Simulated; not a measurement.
The cost of calculations on CH4Cl2SiTe

CH4Cl2SiTe has 9 atoms, and is taken here as neutral and with spin multiplicity 1. A run at the r²SCAN-D4/def2-SVP level (114 basis functions) finished in 2.6 s, on 2 threads of an Intel Xeon Platinum 8259CL (Cascade Lake).

Neighbour distances include: Te–Cl 2.38 to 2.73 Å, Si–Te 2.57 Å, C–Te 2.13 Å, Si–Cl 2.32 Å. Single points, computed with an electronic-structure code. Each run used 2 threads of an Intel Xeon Platinum 8259CL (Cascade Lake).

Method     Basis                     Energy (hartree)  Wall time  Notes
r²SCAN-D4  def2-SVP (114 functions)  −1518.02945       2.6 s      no search from other starts; core potential
HF         STO-3G (63 functions)     −7781.63905       0.95 s

No ratio is drawn from the two times, since the runs differ in settings.

The r²SCAN-D4/def2-SVP run was launched with:
    dft run input.yaml --threads 2 --pin off --max-ram 4350MiB --events-out events.jsonl --progress --plain --runs-dir runs

Times are wall-clock times, each measured once on a shared host, where other jobs can slow it. The times of the program are those of a development build of December 2026. Unless noted, its times include a search for a lower state from other starts. The results hold for the settings shown, and need not be converged.
